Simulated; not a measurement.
# How long does MP2 take for CHClF3Si?

CHClF3Si (SMILES F[Si](F)(F)[CH+]Cl) has 7 atoms, and is taken here with a charge of +1 and with spin multiplicity 1. A run at the MP2/def2-TZVPP level (222 basis functions) took 7.2 s, on 1 thread of an Intel Xeon 6975P-C (Granite Rapids). Every run below took under a minute.

Neighbour distances: C–Cl 1.63 Å, Si–F 1.59 to 1.60 Å, Si–C 1.95 Å, C–H 1.11 Å. Single points, computed with an electronic-structure code. Hardware for each run: 1 thread of an Intel Xeon 6975P-C (Granite Rapids).

| Method | Basis | Energy (hartree) | Correlation energy (hartree) | HOMO–LUMO gap (eV) | Wall time | Notes |
| --- | --- | --- | --- | --- | --- | --- |
| PBE0 | def2-TZVPD (255 functions) | −1087.32217 | – | 4.77 | 12 s | also forces |
| MP2 | def2-TZVPP (222 functions) | −1086.40563 | −1.17841 | – | 7.2 s | 14 frozen orbitals |
| CCSD(T) | def2-SVP (97 functions) | −1085.45373 | −0.94557 | – | 9.9 s | 14 frozen orbitals |

No ratio to PBE0/def2-TZVPD is drawn for MP2/def2-TZVPP or CCSD(T)/def2-SVP, since the runs differ in settings.

Another geometry was used too. Neighbour distances: C–Cl 1.58 Å, Si–F 1.56 Å, Si–C 1.96 Å, C–H 1.10 Å. Single point, run with an electronic-structure code. Settings: def2-SVP (97 functions); no search from other starts. r²SCAN-D4 took 1.7 s on 1 thread of an Intel Xeon 6975P-C (Granite Rapids). Result: energy −1087.02300 hartree, HOMO–LUMO gap 2.70 eV.

The MP2/def2-TZVPP run was launched with `dft run input.yaml --threads 1 --pin off --max-ram 2610MiB --events-out events.jsonl --progress --plain --runs-dir runs`.

Times are wall-clock times, each measured once on a host shared with other jobs, which makes it rough. The program was a development build of December 2026, and later builds may differ in speed. Unless noted, its times include a search for a lower state from other starts. Results belong to these settings; their convergence is not shown here.
